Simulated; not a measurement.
What RPBE and r²SCAN0 cost for C6H10

C6H10 has 16 atoms, and is taken here with a charge of −1 and with spin multiplicity 2. A run at the r²SCAN0/ANO-RCC-VTZP level (320 basis functions) took 24 s, on one NVIDIA H100 GPU and 2 threads of an AMD EPYC 7R13 (Zen 3).

Neighbour distances: C–C 1.48 to 1.62 Å, C–H 1.00 to 1.23 Å. The geometry need not be a minimum. Single point, computed with an electronic-structure code. Settings: ANO-RCC-VTZP (320 functions); unrestricted. r²SCAN0 took 24 s on one NVIDIA H100 GPU and 2 threads of an AMD EPYC 7R13 (Zen 3). Result: energy −234.57673 hartree.

Another geometry was used too. Neighbour distances: C–C 1.50 to 1.53 Å, C–H 1.08 to 1.10 Å. Single point, computed with an electronic-structure code. Settings: 6-31G (74 functions); unrestricted. RPBE took 7.5 s on 2 threads of an AMD EPYC 7R13 (Zen 3). Result: energy −234.43588 hartree.

The r²SCAN0/ANO-RCC-VTZP run was launched with:
    dft run in.yaml --threads 2 --pin off --events-out ev --progress --plain --max-ram 32768MiB --backend cuda --devices 0, --max-vram 18GiB

Each time is the wall time of a single run on a shared host, where other jobs can slow it. Other jobs may have used the GPU too. The program was a development build of December 2026, and later builds may differ in speed. Unless noted, its times include a search for a lower state from other starts. The results hold for the settings shown, and need not be converged.
